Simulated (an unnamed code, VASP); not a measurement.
# GeCCl2 at 5 levels of theory: results, times and hardware

The system is a slab of composition GeCCl2. A run at the HSE06 level (4 atoms, 6×6×1 k mesh) needed 86 s in the unnamed code, on 4 threads of an Arm Neoverse V1.

Cell: 4 atoms, edges of 3.371, 3.371 and 32.757 Å, angles of 90°, 90° and 120°. Single points with forces and stress, run with the unnamed code. Settings: no spin polarisation.

| Method | Basis | k mesh | Gap (eV) | Largest force (eV/Å) | Wall time | Hardware | Notes |
| --- | --- | --- | --- | --- | --- | --- | --- |
| PBE | PAW, 420 eV | 6×6×1 | 1.74 | 0.378 | 1.8 s | 4 threads, Arm Neoverse V1 |  |
| r²SCAN | PAW, 500 eV | 12×12×1 | 2.05 | 0.000 | 13 s | 4 threads, Arm Neoverse V2 | also bands on a path and fields on a grid |
| HSE06 | PAW, 420 eV | 6×6×1 | 2.90 | 0.208 | 86 s | 4 threads, Arm Neoverse V1 |  |
| PBE0 | PAW, 420 eV | 6×6×1 | 3.61 | 0.221 | 84 s | 4 threads, Arm Neoverse V2 | also bands on a path |

At the same numerical settings on the same kind of machine, HSE06 took about 48 times as long as PBE. No ratio to PBE is drawn for r²SCAN or PBE0, since the runs differ in hardware and settings. From PBE to HSE06 the gap goes from 1.74 to 2.90 eV.

The cell is the same as above. Single points with forces and stress, run with VASP 6.6.1. Settings: a 6×6×1 k mesh; no spin polarisation. Hardware for each run: 1 MPI rank on an AMD EPYC (Zen 5).

| Method | Basis | Gap (eV) | Largest force (eV/Å) | Notes |
| --- | --- | --- | --- | --- |
| PBE | PAW (C, Cl, Ge_d), 520 eV | 1.76 | 0.320 | also fields on a grid |
| r²SCAN | PAW (C, Cl, Ge_d), 580 eV | 2.03 | 0.084 |  |
| HSE06 | PAW (C, Cl, Ge_d), 520 eV | 2.92 | 0.310 |  |

The gap is 1.16 eV wider with HSE06 than with PBE.

The starting cell is the same as above. Relaxation of the atoms and part of the cell, computed with the unnamed code. Settings: plane waves to 420 eV with PAW; a 6×6×1 k mesh; no spin polarisation. HSE06 took 5.1 min on 4 threads of an Arm Neoverse V2. Result: gap 2.90 eV.

Another structure of this composition, at the start: 4 atoms, edges of 3.409, 3.409 and 32.757 Å, angles of 90°, 90° and 120°. Relaxations of the atoms and part of the cell, computed with the unnamed code. Settings: a 12×12×1 k mesh; no spin polarisation. Each one ran with 4 threads of an Arm Neoverse V2.

| Method | Basis | Gap (eV) | Wall time |
| --- | --- | --- | --- |
| PBEsol | PAW, 420 eV | 1.74 | 14 s |
| r²SCAN | PAW, 500 eV | 2.05 | 42 s |

No ratio is drawn from the two times, since the runs differ in settings.

The HSE06 (unnamed code, single point) run was launched with `dft run input.yaml --threads 4 --pin off --max-ram 4608MiB --backend cpu --events-out ev --progress --plain --runs-dir out`.

Each time is the wall time of a single run on a host shared with other jobs, which makes it rough. The unnamed code was a development build of December 2026, and later builds may differ in speed. Gaps lie between the cell's highest filled and lowest empty level on the k mesh. The results hold for the settings shown, and need not be converged.
